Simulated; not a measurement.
# How long does HSE06 take for CaGa15N15?

The system is a supercell of composition CaGa15N15. A run at the HSE06 level (31 atoms, 1×1×1 shifted k mesh) needed 24 s, on 8 threads of an Intel Xeon Platinum 8488C (Sapphire Rapids), building on an earlier run. Every run below took under a minute.

Cell: 31 atoms, edges of 6.437, 6.437 and 10.487 Å, angles of 90°, 90° and 120°, 12.14 Å³ per atom. Single points with forces, run with an electronic-structure code. Settings: a 1×1×1 shifted k mesh; no spin polarisation. Hardware for each run: 8 threads of an Intel Xeon Platinum 8488C (Sapphire Rapids).

| Method | Basis | Gap (eV) | Largest force (eV/Å) | Wall time | Notes |
| --- | --- | --- | --- | --- | --- |
| PBE | PAW (an earlier set), 550 eV | 2.29 | 0.033 | 2.7 s |  |
| r²SCAN | PAW (an earlier set), 500 eV | 2.56 | 0.241 | 4.6 s |  |
| HSE06 | PAW (an earlier set), 420 eV | 3.29 | 0.346 | 24 s | started from an earlier run; also populations and analysis of states |

No ratio to PBE is drawn for r²SCAN or HSE06, since the runs differ in settings. At one k point in this cell, the results of HSE06 may be off.

The HSE06 run was launched with `dft run input.yaml --threads 8 --pin off --max-ram 19783MiB --backend cpu --events-out ev --progress --plain --runs-dir out`.

Each time is the wall time of a single run on a shared host, where other jobs can slow it. The program was a development build of December 2026, and later builds may differ in speed. Gaps lie between the cell's highest filled and lowest empty level on the k mesh. The 1×1×1 mesh is coarse, and a denser one would cost more. Results belong to these settings; their convergence is not shown here.
